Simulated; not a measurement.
# CH6AlCuN: results and run times by method

CH6AlCuN has 10 atoms, and is taken here with a charge of +1 and with spin multiplicity 1. A run at the r²SCAN-D4/def2-SVP level (107 basis functions) needed 2.5 s, on 2 threads of an Intel Xeon Platinum 8259CL (Cascade Lake).

Neighbour distances include: Cu–Al 2.62 Å, Cu–N 2.01 Å, Al–C 2.03 Å, C–N 1.50 Å. Single points, run with an electronic-structure code. Each one ran with 2 threads of an Intel Xeon Platinum 8259CL (Cascade Lake).

| Method | Basis | Energy (hartree) | HOMO–LUMO gap (eV) | Wall time | Notes |
| --- | --- | --- | --- | --- | --- |
| r²SCAN-D4 | def2-SVP (107 functions) | −1978.70208 | 3.17 | 2.5 s | no search from other starts |
| HF | STO-3G (43 functions) | −1953.78103 | – | 2.7 s |  |

No ratio is drawn from the two times, since the runs differ in settings.

The r²SCAN-D4/def2-SVP run was launched with `dft run input.yaml --threads 2 --pin off --max-ram 4350MiB --events-out events.jsonl --progress --plain --runs-dir runs`.

Times are wall-clock times, each measured once on a host shared with other jobs, which makes it rough. The program was a development build of December 2026, and later builds may differ in speed. Unless noted, its times include a search for a lower state from other starts. The results hold for the settings shown, and need not be converged.
